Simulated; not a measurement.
# C3H8FNO: results and run times by method

C3H8FNO (SMILES CN(CO)CF) has 14 atoms, and is taken here as neutral and with spin multiplicity 1. A geometry optimisation at the B3LYP/def2-SVP level (124 basis functions) needed 33 s, on 2 threads of an Arm Neoverse V2. Every run below took under five minutes.

Neighbour distances at the start include: C–F 1.38 Å, C–O 1.36 Å, C–N 1.40 to 1.45 Å, O–H 0.93 Å. Geometry optimisations, run with an electronic-structure code.
- B3LYP (def2-SVP, 124 functions): 33 s on 2 threads of an Arm Neoverse V2; energy −348.67306 hartree, dipole 1.95 D
- PBE0-D4 (STO-3G, 38 functions; unrestricted): 70 s on 1 thread of an Intel Xeon Platinum 8488C (Sapphire Rapids); energy −343.95871 hartree, dipole 1.03 D

No ratio is drawn from the two times, since the runs differ in hardware and settings.

The B3LYP/def2-SVP run was launched with `dft run input.yaml --threads 2 --pin off --max-ram 3072MiB --backend cpu --events-out ev --progress --plain --runs-dir out`.

Each time is the wall time of a single run on a host shared with other jobs, which makes it rough. The times of the program are those of a development build of December 2026. Unless noted, its times include a search for a lower state from other starts. The results hold for the settings shown, and need not be converged.
